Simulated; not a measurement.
# CH7B2FSi at 8 levels of theory: results, times and hardware

CH7B2FSi (SMILES BCB[SiH2]F) has 12 atoms, and is taken here as neutral and with spin multiplicity 1. A run at the CCSD(T)/def2-SVP level (109 basis functions) needed 66 s, on 1 thread of an Arm Neoverse V1. Every run below took under five minutes.

Neighbour distances include: Si–F 1.61 Å, B–Si 2.01 Å, B–C 1.55 to 1.56 Å, Si–H 1.49 Å. Single points, computed with an electronic-structure code.

| Method | Basis | Energy (hartree) | Correlation energy (hartree) | HOMO–LUMO gap (eV) | Dipole (D) | Wall time | Hardware | Notes |
| --- | --- | --- | --- | --- | --- | --- | --- | --- |
| PBE | def2-SVP (109 functions) | −480.71204 | – | 3.49 | 1.90 | 27 s | 1 thread, Intel Xeon at 2.5 GHz (Skylake/Cascade Lake) | also forces |
| r²SCAN | def2-SVP (109 functions) | −480.98238 | – | 4.06 | 2.00 | 38 s | 1 thread, Intel Xeon at 2.5 GHz (Skylake/Cascade Lake) | also forces |
| HF | def2-SVP (109 functions) | −479.46335 | – | 12.36 | 2.24 | 22 s | 1 thread, Intel Xeon at 2.5 GHz (Skylake/Cascade Lake) | also forces |
| B3LYP | 6-31G* (93 functions) | −481.37170 | – | 5.42 | 2.00 | 26 s | 1 thread, Intel Xeon at 2.5 GHz (Skylake/Cascade Lake) | also forces |
| PBE0 | def2-SVP (109 functions) | −480.77364 | – | 5.71 | 2.06 | 34 s | 1 thread, Intel Xeon at 2.5 GHz (Skylake/Cascade Lake) | also forces |
| MP2 | def2-SVP (109 functions) | −480.05034 | −0.58699 | – | – | 6.0 s | 1 thread, Arm Neoverse V1 | 9 frozen orbitals |
| RPA@ωB97X | pc-2 (252 functions) | −480.79702 | −1.02997 | – | – | 71 s | 1 thread, Intel Xeon at 2.5 GHz (Skylake/Cascade Lake) | 9 frozen orbitals |
| CCSD(T) | def2-SVP (109 functions) | −480.12766 | −0.66431 | – | – | 66 s | 1 thread, Arm Neoverse V1 | 9 frozen orbitals |

At the same numerical settings on the same kind of machine, r²SCAN/def2-SVP took about 1.4 times as long as PBE/def2-SVP, and PBE0/def2-SVP about 1.3 times. No ratio to PBE/def2-SVP is drawn for the other higher levels, since the runs differ in hardware or settings. MP2/def2-SVP gives 88 % of the correlation energy of CCSD(T)/def2-SVP.

The CCSD(T)/def2-SVP run was launched with `dft run input.yaml --threads 1 --pin off --max-ram 2610MiB --events-out events.jsonl --progress --plain --runs-dir runs`.

Times are wall-clock times, each measured once on a shared host, where other jobs can slow it. The times of the program are those of a development build of December 2026. Unless noted, its times include a search for a lower state from other starts. Results belong to these settings; their convergence is not shown here.
